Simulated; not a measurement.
# C3H7NSi at 2 levels of theory: results, times and hardware

C3H7NSi has 12 atoms, and is taken here with a charge of +1 and with spin multiplicity 2. A run at the B2PLYP/cc-pVTZ-DK level (252 basis functions) took 10 s, on 4 threads of an Arm Neoverse V2. Every run below took under a minute.

Neighbour distances include: Si–C 1.85 to 1.87 Å, C–N 1.26 Å, C–C 1.51 Å, Si–H 1.48 Å. Single points, run with an electronic-structure code. Settings: unrestricted. Each run used 4 threads of an Arm Neoverse V2.
- HF (cc-pVDZ, 109 functions; also forces): 6.0 s; energy −460.71277 hartree
- B2PLYP (cc-pVTZ-DK, 252 functions; 9 frozen orbitals): 10 s; energy −462.88351 hartree

No ratio is drawn from the two times, since the runs differ in settings.

The B2PLYP/cc-pVTZ-DK run was launched with `dft run in.yaml --threads 4 --pin off --events-out ev --progress --plain --max-ram 10444MiB`.

Times are wall-clock times, each measured once on a host shared with other jobs, which makes it rough. The times of the program are those of a development build of December 2026. Unless noted, its times include a search for a lower state from other starts. Results belong to these settings; their convergence is not shown here.
